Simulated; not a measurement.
How long does HSE06 take for Ga16P16N?

The system is a supercell of composition Ga16P16N with a charge of +1 per cell. A run at the HSE06 level (33 atoms, 1×1×1 shifted k mesh) finished in 79 s, on 8 threads of an Arm Neoverse V2, building on an earlier run.

Cell: 33 atoms, edges of 9.442 Å, angles of 109.5°, 19.64 Å³ per atom. Single points with forces, computed with an electronic-structure code. Settings: a 1×1×1 shifted k mesh; no spin polarisation. Each run used 8 threads of an Arm Neoverse V2.

Method  Basis                         Gap (eV)  Largest force (eV/Å)  Wall time  Notes
PBE     PAW (an earlier set), 550 eV  0.46      0.024                 8.0 s
r²SCAN  PAW (an earlier set), 500 eV  0.58      0.483                 9.8 s
HSE06   PAW (an earlier set), 420 eV  1.20      0.894                 79 s       started from an earlier run; also populations and analysis of states

No ratio to PBE is drawn for r²SCAN or HSE06, since the runs differ in settings. At one k point in this cell, the results of HSE06 may be off.

The HSE06 run was launched with:
    dft run input.yaml --threads 8 --pin off --max-ram 19783MiB --backend cpu --events-out ev --progress --plain --runs-dir out

Times are wall-clock times, each measured once on a host shared with other jobs, which makes it rough. The program was a development build of December 2026, and later builds may differ in speed. Gaps lie between the cell's highest filled and lowest empty level on the k mesh. The 1×1×1 mesh is coarse, and a denser one would cost more. Results belong to these settings; their convergence is not shown here.
